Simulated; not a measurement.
# The cost of calculations on MoGa31As32

The system is a supercell of composition MoGa31As32 with a charge of +3 per cell. A run at the HSE06 level (64 atoms, 1×1×1 shifted k mesh) finished in 47 s, on one NVIDIA GB200 GPU and 8 threads of an Arm Neoverse V2. Every run below took under a minute.

Cell: 64 atoms, edges of 11.320 Å, angles of 90°, 22.67 Å³ per atom. Single point with forces, populations and analysis of states, run with an electronic-structure code. Settings: plane waves to 420 eV with PAW; a 1×1×1 shifted k mesh; no spin polarisation; symmetry off. HSE06 took 47 s on one NVIDIA GB200 GPU and 8 threads of an Arm Neoverse V2. Result: largest force 0.275 eV/Å.

At one k point in this cell, the results of HSE06 may be off.

Starting cell: 64 atoms, edges of 11.320 Å, angles of 90°, 22.67 Å³ per atom. Its atoms' positions may differ from those above. Relaxation of the atoms, computed with an electronic-structure code. Further output: populations. Settings: plane waves to 420 eV with PAW; a 1×1×1 shifted k mesh; no spin polarisation; symmetry off. PBEsol took 5.3 s on one NVIDIA GB200 GPU and 8 threads of an Arm Neoverse V2. Result: gap 0.38 eV.

The HSE06 run was launched with `dft run in.yaml --threads 8 --pin off --max-ram 118750MiB --runs-dir r --events-out ev --progress --plain --backend cuda --devices 0, --max-vram 170GiB`.

Each time is the wall time of a single run on a host shared with other jobs, which makes it rough. Other jobs may have used the GPU too. The times of the program are those of a development build of December 2026. Gaps lie between the cell's highest filled and lowest empty level on the k mesh. Results belong to these settings; their convergence is not shown here.
